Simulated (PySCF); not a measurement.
# TiHOBrF2 at 5 levels of theory: results, times and hardware

TiHOBrF2 (SMILES [OH][Ti]([F])([F])[Br]) has 6 atoms, and is taken here as neutral and with spin multiplicity 3, which need not be its ground state. A run at the B3LYP/def2-SVP level (110 basis functions) took 3.0 min in PySCF, on 1 thread of an Arm Neoverse V1. Every run below took under five minutes.

Neighbour distances: Ti–Br 2.35 Å, Ti–F 1.74 Å, Ti–O 1.76 Å, O–H 0.96 Å. Single points, computed with PySCF 2.14.0. Settings: def2-SVP (110 functions); unrestricted. Each run used 1 thread of an Arm Neoverse V1.
- PBE: 98 s; energy −3697.74502 hartree, dipole 3.28 D
- TPSS: 3.8 min; energy −3698.58491 hartree, dipole 3.37 D
- r²SCAN: 3.9 min; energy −3698.46410 hartree, dipole 3.58 D
- B3LYP: 3.0 min; energy −3698.64778 hartree, dipole 3.84 D
- PBE0: 2.9 min; energy −3697.83441 hartree, dipole 3.97 D

On like hardware and at like settings, r²SCAN took about 2.4 times as long as PBE, and PBE0 about 1.8 times.

The B3LYP run was launched with `OMP_NUM_THREADS=1 python run.py`.

Times are wall-clock times, each measured once on a host shared with other jobs, which makes it rough. The results hold for the settings shown, and need not be converged.
